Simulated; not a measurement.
# How long does HSE06 take for Ga4AsN3?

The system is a crystal of composition Ga4AsN3. A run at the HSE06 level (8 atoms, 4×4×4 k mesh) finished in 6.3 min, on 4 threads of an Arm Neoverse N1. Every run below took under ten minutes.

Cell: 8 atoms, space group Cm, edges of 5.870, 5.870 and 5.885 Å, angles of 99.9°, 99.9° and 33.5°, 13.76 Å³ per atom. Single points with forces, stress and bands on a path, run with an electronic-structure code. Settings: no spin polarisation. Each run used 4 threads of an Arm Neoverse N1.
- PBE (plane waves to 420 eV with PAW; 8×8×4 mesh): 36 s; no gap, pressure 5.0 GPa, largest force 0.197 eV/Å
- r²SCAN (plane waves to 500 eV with PAW; 8×8×4 mesh; also fields on a grid): 64 s; no gap, pressure 0.0 GPa, largest force 0.004 eV/Å
- HSE06 (plane waves to 420 eV with PAW; 4×4×4 mesh): 6.3 min; no gap, pressure 0.3 GPa, largest force 0.152 eV/Å

No ratio to PBE is drawn for r²SCAN or HSE06, since the runs differ in settings.

Starting cell: 8 atoms, space group Cm, edges of 3.407, 5.901 and 5.901 Å, angles of 99.6°, 90° and 106.8°, 13.98 Å³ per atom. Relaxations of cell and atoms, run with an electronic-structure code. Settings: a 6×6×4 k mesh; no spin polarisation. Each run used 4 threads of an Intel Xeon Platinum 8175M (Skylake).
- PBE (plane waves to 420 eV with PAW): 50 s; relaxed volume 14.27 Å³/atom, no gap
- r²SCAN (plane waves to 500 eV with PAW): 90 s; relaxed volume 13.79 Å³/atom, no gap

No cost ratio is given, since the runs differ in settings.

The HSE06 run was launched with `dft run input.yaml --threads 4 --pin off --max-ram 6451MiB --backend cpu --events-out ev --progress --plain --runs-dir out`.

Each time is the wall time of a single run on a host shared with other jobs, which makes it rough. The program was a development build of December 2026, and later builds may differ in speed. The 4×4×4 mesh is coarse, and a denser one would cost more. Results belong to these settings; their convergence is not shown here.
